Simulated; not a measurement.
# The cost of calculations on BaY3Sb2

The system is a crystal of composition BaY3Sb2. A run at the r²SCAN level (6 atoms, 6×6×8 k mesh) needed 25 s, on 1 thread of an Intel Xeon Platinum 8559C (Emerald Rapids). Every run below took under five minutes.

Cell: 6 atoms, space group P6/mmm, edges of 7.264, 7.264 and 4.603 Å, angles of 90°, 90° and 120°, 35.06 Å³ per atom. Single points with forces and stress, computed with an electronic-structure code. Settings: a 6×6×8 k mesh; no spin polarisation. Hardware for each run: 1 thread of an Intel Xeon Platinum 8559C (Emerald Rapids).

| Method | Basis | Gap (eV) | Pressure (GPa) | Wall time | Notes |
| --- | --- | --- | --- | --- | --- |
| PBE | PAW, 420 eV | none | 0.0 | 75 s | also bands on a path, DOS, Bader charges, populations and fields on a grid |
| r²SCAN | PAW, 500 eV | none | 0.1 | 25 s |  |

No ratio is drawn from the two times, since the runs differ in settings.

The r²SCAN run was launched with `dft run input.yaml --threads 1 --pin off --max-ram 2560MiB --backend cpu --events-out ev --progress --plain --runs-dir out`.

Each time is the wall time of a single run on a host shared with other jobs, which makes it rough. The program was a development build of December 2026, and later builds may differ in speed. Results belong to these settings; their convergence is not shown here.
